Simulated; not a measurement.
# CH7FOSi2 at 2 levels of theory: results, times and hardware

CH7FOSi2 has 12 atoms, and is taken here with a charge of +1 and with spin multiplicity 2. A run at the RPA@HF/def2-TZVPP level (275 basis functions) took 37 s, on 4 threads of an Arm Neoverse N1. Every run below took under a minute.

Neighbour distances include: Si–Si 2.34 Å, Si–F 1.61 Å, Si–O 1.64 Å, Si–C 1.87 Å. Single point, run with an electronic-structure code. Settings: def2-TZVPP (275 functions); unrestricted. RPA@HF (13 frozen orbitals) took 37 s on 4 threads of an Arm Neoverse N1. Result: energy −795.08932 hartree, correlation energy −1.08447 hartree.

Another geometry was used too. Neighbour distances include: Si–Si 2.25 Å, Si–F 1.54 Å, Si–O 1.57 Å, Si–C 1.80 Å. The geometry need not be a minimum. Single point with forces, computed with an electronic-structure code. Settings: x2c-TZVPPall (275 functions); unrestricted. PBE0-D4 took 16 s on 4 threads of an Arm Neoverse N1. Result: energy −797.13020 hartree.

The RPA@HF/def2-TZVPP run was launched with `dft run in.yaml --threads 4 --pin off --events-out ev --progress --plain --max-ram 10444MiB`.

Each time is the wall time of a single run on a shared host, where other jobs can slow it. The times of the program are those of a development build of December 2026. Unless noted, its times include a search for a lower state from other starts. The results hold for the settings shown, and need not be converged.
